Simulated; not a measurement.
# C3H8AlBF2: results and run times by method

C3H8AlBF2 has 15 atoms, and is taken here as neutral and with spin multiplicity 1. A run at the CCSD(T)/def2-SVP level (142 basis functions) took 37 s, on 4 threads of an Arm Neoverse V1. Every run below took under a minute.

Neighbour distances include: Al–F 1.66 Å, Al–C 2.16 Å, Al–B 2.12 Å, C–C 1.51 to 1.52 Å. Single points, run with an electronic-structure code. Each run used 4 threads of an Arm Neoverse V1.
- MP2 (def2-TZVPP, 340 functions; 11 frozen orbitals): 12 s; energy −585.24767 hartree, correlation energy −1.21880 hartree
- CCSD(T) (def2-SVP, 142 functions; 11 frozen orbitals): 37 s; energy −584.57844 hartree, correlation energy −1.04604 hartree

No cost ratio is given, since the runs differ in settings.

Another geometry was used too. Neighbour distances include: Al–F 1.65 Å, Al–C 2.13 Å, Al–B 2.17 Å, C–C 1.52 Å. Single point, run with an electronic-structure code. Settings: def2-SVP (142 functions); no search from other starts. r²SCAN-D4 took 2.3 s on 4 threads of an Arm Neoverse V1. Result: energy −585.69411 hartree.

The CCSD(T)/def2-SVP run was launched with `dft run input.yaml --threads 4 --pin off --max-ram 7830MiB --events-out events.jsonl --progress --plain --runs-dir runs`.

Times are wall-clock times, each measured once on a host shared with other jobs, which makes it rough. The program was a development build of December 2026, and later builds may differ in speed. Unless noted, its times include a search for a lower state from other starts. Results belong to these settings; their convergence is not shown here.
